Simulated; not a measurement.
# Timings for C28H26F4O3S: PBE, B2PLYP and more

C28H26F4O3S has 62 atoms, and is taken here with a charge of +1 and with spin multiplicity 2. A run at the B2PLYP/def2-SVP level (638 basis functions) finished in 19 s, on one NVIDIA H100 GPU and 2 threads of an AMD EPYC 7R13 (Zen 3), building on an earlier run. Every run below took under a minute.

Neighbour distances include: S–O 1.47 to 1.65 Å, C–S 1.91 Å, C–F 1.35 to 1.38 Å, C–O 1.48 Å. Single points, computed with an electronic-structure code. Settings: def2-SVP (638 functions); unrestricted; no search from other starts; density fitting. Each one ran with one NVIDIA H100 GPU and 2 threads of an AMD EPYC 7R13 (Zen 3).

| Method | Energy (hartree) | Wall time | Notes |
| --- | --- | --- | --- |
| PBE-D4 | −2102.07757 | 17 s | started from an earlier run |
| PBE0-D4 | −2102.18361 | 18 s |  |
| B2PLYP | −2102.28111 | 19 s | 40 frozen orbitals; started from an earlier run |

No ratio to PBE-D4 is drawn for PBE0-D4 or B2PLYP, because of different settings or a start from an earlier run.

The B2PLYP run was launched with `dft run in.yaml --threads 2 --pin off --events-out ev --progress --plain --max-ram 32768MiB --backend cuda --devices 0, --max-vram 18GiB`.

Each time is the wall time of a single run on a host shared with other jobs, which makes it rough. Other jobs may have used the GPU too. The program was a development build of December 2026, and later builds may differ in speed. Results belong to these settings; their convergence is not shown here.
